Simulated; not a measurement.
How long does CCSD(T) take for CH6OSi2?

CH6OSi2 (SMILES [SiH3][SiH]1CO1) has 10 atoms, and is taken here as neutral and with spin multiplicity 1. A run at the CCSD(T)/def2-TZVPP level (230 basis functions) finished in 1.8 min, on 2 threads of an Arm Neoverse V1. Every run below took under five minutes.

Neighbour distances include: Si–Si 2.33 Å, Si–O 1.67 Å, Si–C 1.81 Å, C–O 1.46 Å. Single points, computed with an electronic-structure code. Each run used 2 threads of an Arm Neoverse V1.

Method     Basis                       Energy (hartree)  Correlation energy (hartree)  HOMO–LUMO gap (eV)  Dipole (D)  Wall time  Notes
LDA        def2-TZVPP (230 functions)  −692.70678        –                             4.51                –           1.8 s
BLYP-D4    def2-TZVPP (230 functions)  −695.93620        –                             4.53                –           2.9 s
B97M-V     def2-TZVPP (230 functions)  −695.79361        –                             4.90                –           13 s
r²SCAN-D4  def2-TZVPP (230 functions)  −695.84923        –                             4.95                1.67        7.0 s      also forces
BHLYP-D4   def2-TZVPP (230 functions)  −695.90526        –                             8.55                –           4.3 s
HSE06-D4   def2-TZVPP (230 functions)  −695.57331        –                             5.78                –           4.3 s
PBE0-D4    def2-TZVPP (230 functions)  −695.59288        –                             6.55                –           4.0 s
B2PLYP     def2-TZVPP (230 functions)  −695.63083        –                             –                   –           7.5 s      12 frozen orbitals
MP2        def2-QZVPP (434 functions)  −694.84732        −0.69862                      –                   –           26 s       12 frozen orbitals
RPA@PBE    def2-TZVPP (230 functions)  −695.19096        −1.12520                      –                   –           7.0 s      12 frozen orbitals
CCSD(T)    def2-TZVPP (230 functions)  −694.84876        −0.72387                      –                   –           1.8 min    12 frozen orbitals

With matching settings and hardware, B2PLYP/def2-TZVPP took about 4.2 times as long as LDA/def2-TZVPP, RPA@PBE/def2-TZVPP about 3.9 times and CCSD(T)/def2-TZVPP about 60 times. No ratio to LDA/def2-TZVPP is drawn for r²SCAN-D4/def2-TZVPP or MP2/def2-QZVPP, since the runs differ in settings.

The CCSD(T)/def2-TZVPP run was launched with:
    dft run in.yaml --threads 2 --pin off --events-out ev --progress --plain --max-ram 4352MiB

Times are wall-clock times, each measured once on a shared host, where other jobs can slow it. The times of the program are those of a development build of December 2026. Unless noted, its times include a search for a lower state from other starts. The results hold for the settings shown, and need not be converged.
